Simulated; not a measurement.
# Timings for NiI3: PBE, r²SCAN and more

The system is a crystal of composition NiI3. A run at the r²SCAN level (4 atoms, 4×4×4 k mesh) took 27 s, on 4 threads of an Arm Neoverse N1. Every run below took under a minute.

Cell: 4 atoms, space group Pm-3m, edges of 5.637 Å, angles of 90°, 44.78 Å³ per atom. Single points with forces, stress and populations, run with an electronic-structure code. Settings: a 4×4×4 k mesh; spin-polarised.

| Method | Basis | Gap (eV) | Pressure (GPa) | Net moment (μB) | Wall time | Hardware | Notes |
| --- | --- | --- | --- | --- | --- | --- | --- |
| LDA+U | PAW, 420 eV | none | −5.9 | 0.00 | 9.5 s | 2 threads, Arm Neoverse N1 | U = 7 eV on Ni; total moment held |
| PBE | PAW, 420 eV | none | −3.4 | 0.00 | 7.8 s | 2 threads, AMD EPYC 7R43 (Zen 3) | also fields on a grid |
| r²SCAN | PAW, 500 eV | none | −2.1 | 1.30 | 27 s | 4 threads, Arm Neoverse N1 |  |

No ratio to PBE is drawn for r²SCAN, since the runs differ in hardware and settings.

The r²SCAN run was launched with `dft run input.yaml --threads 4 --pin off --max-ram 6144MiB --backend cpu --events-out ev --progress --plain --runs-dir out`.

Each time is the wall time of a single run on a shared host, where other jobs can slow it. The times of the program are those of a development build of December 2026. With spin, its times can include a search for a lower state. Some runs may not have reached the lowest state. The results hold for the settings shown, and need not be converged.
